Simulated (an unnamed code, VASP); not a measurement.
# Al2BSb3: results and run times by method

The system is a crystal of composition Al2BSb3. A run at the HSE06 level (6 atoms, 4×4×4 k mesh) finished in 3.1 min in the unnamed code, on 4 threads of an Arm Neoverse V1.

Cell: 6 atoms, space group Imm2, edges of 7.205 Å, angles of 146.8°, 60.2° and 131.3°, 25.39 Å³ per atom. Single points with forces, stress and bands on a path, computed with the unnamed code. Settings: no spin polarisation. Each run used 4 threads of an Arm Neoverse V1.
- PBE (plane waves to 420 eV with PAW; 8×8×8 mesh; also fields on a grid): 25 s; gap 0.28 eV, pressure 1.1 GPa, largest force 0.112 eV/Å
- r²SCAN (plane waves to 500 eV with PAW; 8×8×8 mesh; also fields on a grid): 32 s; gap 0.44 eV, pressure 0.0 GPa, largest force 0.002 eV/Å
- HSE06 (plane waves to 420 eV with PAW; 4×4×4 mesh): 3.1 min; gap 0.98 eV, pressure −0.5 GPa, largest force 0.119 eV/Å
- PBE0 (plane waves to 420 eV with PAW; 4×4×4 mesh): 3.4 min; gap 1.63 eV, pressure −0.7 GPa, largest force 0.117 eV/Å

No ratio to PBE is drawn for r²SCAN, HSE06 or PBE0, since the runs differ in settings.

Starting cell: 6 atoms, space group Imm2, edges of 7.249 Å, angles of 146.9°, 60.2° and 131.2°, 25.85 Å³ per atom. Relaxation of cell and atoms, computed with VASP 6.6.1. Settings: plane waves to 550 eV with PAW (Al, B, Sb); an 8×8×8 k mesh; no spin polarisation; r²SCAN. Result: relaxed volume 25.48 Å³/atom, gap 0.43 eV.

The HSE06 run was launched with `dft run input.yaml --threads 4 --pin off --max-ram 6451MiB --backend cpu --events-out ev --progress --plain --runs-dir out`.

Each time is the wall time of a single run on a host shared with other jobs, which makes it rough. The times of the unnamed code are those of a development build of December 2026. Gaps are read on the k mesh, which can miss the band edges. The results hold for the settings shown, and need not be converged.
